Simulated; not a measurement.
# GaS5 at 2 levels of theory: results, times and hardware

The system is a crystal of composition GaS5. A run at the r²SCAN level (6 atoms, 6×6×6 k mesh) needed 21 s, on 1 thread of an Intel Xeon Platinum 8488C (Sapphire Rapids). Every run below took under five minutes.

Cell: 6 atoms, space group P4/mmm, edges of 4.961, 4.961 and 4.875 Å, angles of 90°, 19.99 Å³ per atom. Single points with forces and stress, run with an electronic-structure code. Settings: a 6×6×6 k mesh; no spin polarisation. Each one ran with 1 thread of an Intel Xeon Platinum 8488C (Sapphire Rapids).

| Method | Basis | Gap (eV) | Pressure (GPa) | Wall time | Notes |
| --- | --- | --- | --- | --- | --- |
| PBE | PAW, 420 eV | none | 0.0 | 80 s | also bands on a path, DOS, Bader charges and populations |
| r²SCAN | PAW, 500 eV | none | −1.6 | 21 s |  |

No ratio is drawn from the two times, since the runs differ in settings.

The r²SCAN run was launched with `dft run input.yaml --threads 1 --pin off --max-ram 2560MiB --backend cpu --events-out ev --progress --plain --runs-dir out`.

Each time is the wall time of a single run on a shared host, where other jobs can slow it. The program was a development build of December 2026, and later builds may differ in speed. Results belong to these settings; their convergence is not shown here.
